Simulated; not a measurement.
# How long does CCSD(T) take for LiBSiH4O?

LiBSiH4O has 8 atoms, and is taken here as neutral and with spin multiplicity 1. A run at the CCSD(T)/def2-TZVPP level (179 basis functions) needed 24 s, on 2 threads of an Arm Neoverse V2.

Neighbour distances include: Si–O 1.60 Å, B–Si 2.03 Å, Li–Si 2.62 Å, Li–O 1.68 Å. Single points, computed with an electronic-structure code. Settings: def2-TZVPP (179 functions). Each one ran with 2 threads of an Arm Neoverse V2.
- PBE-D4: 1.5 s; energy −399.27752 hartree
- r²SCAN-D4: 3.1 s; energy −399.49239 hartree
- B3LYP-D4: 2.2 s; energy −399.62817 hartree
- PBE0-D4: 2.0 s; energy −399.31840 hartree, HOMO–LUMO gap 4.33 eV
- ωB97M-V: 7.5 s; energy −399.50658 hartree
- CCSD(T) (7 frozen orbitals): 24 s; energy −398.91628 hartree, correlation energy −0.56382 hartree

At the same numerical settings on the same kind of machine, r²SCAN-D4 took about 2.1 times as long as PBE-D4, ωB97M-V about 5.0 times and CCSD(T) about 16 times.

The CCSD(T) run was launched with `dft run in.yaml --threads 2 --pin off --events-out ev --progress --plain --max-ram 4352MiB`.

Each time is the wall time of a single run on a shared host, where other jobs can slow it. The times of the program are those of a development build of December 2026. Unless noted, its times include a search for a lower state from other starts. The results hold for the settings shown, and need not be converged.
